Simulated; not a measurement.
# Mg63CrSi32 at 2 levels of theory: results, times and hardware

The system is a supercell of composition Mg63CrSi32 with a charge of −1 per cell. A run at the HSE06 level (96 atoms, 1×1×1 shifted k mesh) finished in 82 s, on one NVIDIA GB200 GPU and 8 threads of an Arm Neoverse V2.

Cell: 96 atoms, edges of 12.649 Å, angles of 90°, 21.08 Å³ per atom. Single point with forces, populations and analysis of states, run with an electronic-structure code. Settings: plane waves to 420 eV with PAW; a 1×1×1 shifted k mesh; spin-polarised; symmetry off. HSE06 took 82 s on one NVIDIA GB200 GPU and 8 threads of an Arm Neoverse V2. Result: largest force 0.424 eV/Å.

At one k point in this cell, the results of HSE06 may be off.

Starting cell: 96 atoms, edges of 12.649 Å, angles of 90°, 21.08 Å³ per atom. Its atoms' positions may differ from those above. Relaxation of the atoms, computed with an electronic-structure code. Further output: populations. Settings: plane waves to 420 eV with PAW; a 1×1×1 shifted k mesh; spin-polarised; symmetry off. PBEsol took 6.3 s on one NVIDIA GB200 GPU and 8 threads of an Arm Neoverse V2. Result: gap 0.31 eV, net moment 5.00 μB.

The HSE06 run was launched with `dft run in.yaml --threads 8 --pin off --max-ram 118750MiB --runs-dir r --events-out ev --progress --plain --backend cuda --devices 0, --max-vram 170GiB`.

Each time is the wall time of a single run on a host shared with other jobs, which makes it rough. Other jobs may have used the GPU too. The times of the program are those of a development build of December 2026. With spin, its times can include a search for a lower state. Gaps lie between the cell's highest filled and lowest empty level on the k mesh. The results hold for the settings shown, and need not be converged.
